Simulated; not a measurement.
# CoNH2: results and run times by method

CoNH2 has 4 atoms, and is taken here with a charge of +1 and with spin multiplicity 2. A run at the RPA@PBE/def2-SVP level (55 basis functions) finished in 2.7 min, on 1 thread of an Arm Neoverse N1. Every run below took under five minutes.

Neighbour distances: Co–N 1.70 Å, N–H 1.01 Å. Single points, computed with an electronic-structure code. Settings: def2-SVP (55 functions); unrestricted. Each run used 1 thread of an Arm Neoverse N1.

| Method | Energy (hartree) | Correlation energy (hartree) | Wall time | Notes |
| --- | --- | --- | --- | --- |
| PBE | −1437.86906 | – | 2.0 min |  |
| r²SCAN | −1438.13472 | – | 3.6 min | also forces |
| HF | −1436.47537 | – | 24 s |  |
| B3LYP | −1438.21130 | – | 1.8 min |  |
| BHLYP | −1438.09227 | – | 2.6 min |  |
| PBE0 | −1437.87831 | – | 1.7 min | also forces |
| B2PLYP | −1437.79992 | – | 2.5 min | 10 frozen orbitals |
| MP2 | −1436.76382 | −0.28844 | 72 s | 10 frozen orbitals; also forces |
| RPA@PBE | −1437.00272 | −0.60245 | 2.7 min | 10 frozen orbitals |

No ratio to PBE is drawn for the higher levels, because of different settings or searches for a lower state. ⟨S²⟩ of the unrestricted determinant reaches 2.58, against 0.75 for a pure spin state.

The RPA@PBE run was launched with `dft run in.yaml --threads 1 --pin off --events-out ev --progress --plain --max-ram 2393MiB`.

Times are wall-clock times, each measured once on a host shared with other jobs, which makes it rough. The program was a development build of December 2026, and later builds may differ in speed. Unless noted, its times include a search for a lower state from other starts. Results belong to these settings; their convergence is not shown here.
